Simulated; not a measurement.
# The cost of calculations on C4H7NSi

C4H7NSi (SMILES [SiH3]c1cc[nH]c1) has 13 atoms, and is taken here as neutral and with spin multiplicity 1. A run at the CCSD(T)/def2-SVP level (123 basis functions) needed 10 s, on 2 threads of an Intel Xeon 6975P-C (Granite Rapids). Every run below took under a minute.

Neighbour distances include: Si–C 1.87 Å, C–N 1.37 to 1.38 Å, C–C 1.39 to 1.44 Å, Si–H 1.51 Å. Single points, run with an electronic-structure code. Each run used 2 threads of an Intel Xeon 6975P-C (Granite Rapids).

| Method | Basis | Energy (hartree) | Correlation energy (hartree) | Wall time | Notes |
| --- | --- | --- | --- | --- | --- |
| MP2 | def2-TZVPP (295 functions) | −499.97018 | −0.97325 | 6.9 s | 10 frozen orbitals |
| CCSD(T) | def2-SVP (123 functions) | −499.54373 | −0.87808 | 10 s | 10 frozen orbitals |

No ratio is drawn from the two times, since the runs differ in settings.

Another geometry was used too. Neighbour distances include: Si–C 1.87 Å, C–N 1.36 Å, C–C 1.36 to 1.42 Å, Si–H 1.46 to 1.47 Å. Single point, computed with an electronic-structure code. Settings: def2-SVP (123 functions); no search from other starts. r²SCAN-D4 took 1.3 s on 2 threads of an Intel Xeon 6975P-C (Granite Rapids). Result: energy −500.47290 hartree, HOMO–LUMO gap 5.38 eV.

The CCSD(T)/def2-SVP run was launched with `dft run input.yaml --threads 2 --pin off --max-ram 5220MiB --events-out events.jsonl --progress --plain --runs-dir runs`.

Times are wall-clock times, each measured once on a host shared with other jobs, which makes it rough. The times of the program are those of a development build of December 2026. Unless noted, its times include a search for a lower state from other starts. The results hold for the settings shown, and need not be converged.
